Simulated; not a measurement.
# CH2CuFO at 2 levels of theory: results, times and hardware

CH2CuFO has 6 atoms, and is taken here as neutral and with spin multiplicity 1. A run at the r²SCAN-D4/def2-SVP level (83 basis functions) finished in 4.2 s, on 1 thread of an AMD EPYC (Zen 3). Every run below took under ten seconds.

Neighbour distances: Cu–C 1.79 Å, C–O 1.14 Å, Cu–H 1.49 Å, F–H 0.93 Å. No bond of normal length joins CHCuO and HF, which come within 2.92 Å. Single points, computed with an electronic-structure code. Each run used 1 thread of an AMD EPYC (Zen 3).

| Method | Basis | Energy (hartree) | Wall time | Notes |
| --- | --- | --- | --- | --- |
| r²SCAN-D4 | def2-SVP (83 functions) | −1854.35553 | 4.2 s | no search from other starts |
| HF | STO-3G (35 functions) | −1830.66022 | 5.1 s |  |

No ratio is drawn from the two times, since the runs differ in settings.

The r²SCAN-D4/def2-SVP run was launched with `dft run input.yaml --threads 1 --pin off --max-ram 2610MiB --events-out events.jsonl --progress --plain --runs-dir runs`.

Times are wall-clock times, each measured once on a shared host, where other jobs can slow it. The program was a development build of December 2026, and later builds may differ in speed. Unless noted, its times include a search for a lower state from other starts. Results belong to these settings; their convergence is not shown here.
